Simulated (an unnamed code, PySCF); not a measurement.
# C4H8S: results and run times by method

C4H8S (SMILES CC=CSC) has 13 atoms, and is taken here as neutral and with spin multiplicity 1. A TDDFT calculation at the PBE0/def2-SVPD level (171 basis functions) finished in PySCF.

Neighbour distances: C–S 1.76 to 1.82 Å, C–C 1.33 to 1.49 Å, C–H 1.08 to 1.09 Å. Single points, run with the unnamed code. Hardware for each run: 2 threads of an Intel Xeon at 2.7 GHz.
- r²SCAN-D4 (def2-SVP, 114 functions; no search from other starts): 1.7 s; energy −555.03989 hartree
- HF (STO-3G, 37 functions): 0.20 s; energy −547.42417 hartree

No cost ratio is given, since the runs differ in settings.

Another geometry was used too. Neighbour distances: C–S 1.75 to 1.81 Å, C–C 1.32 to 1.49 Å, C–H 1.08 to 1.09 Å. TDDFT calculation with polarisability, computed with PySCF 2.14.0 (with in-house routines). Settings: def2-SVPD (171 functions); density fitting; PBE0 (6 singlets and 2 triplets). Result: lowest singlet excitation 5.23 eV, HOMO–LUMO gap 6.43 eV.

The r²SCAN-D4/def2-SVP run was launched with `dft run input.yaml --threads 2 --pin off --max-ram 4350MiB --events-out events.jsonl --progress --plain --runs-dir runs`.

Times are wall-clock times, each measured once on a host shared with other jobs, which makes it rough. The unnamed code was a development build of December 2026, and later builds may differ in speed. Unless noted, its times include a search for a lower state from other starts. Results belong to these settings; their convergence is not shown here.
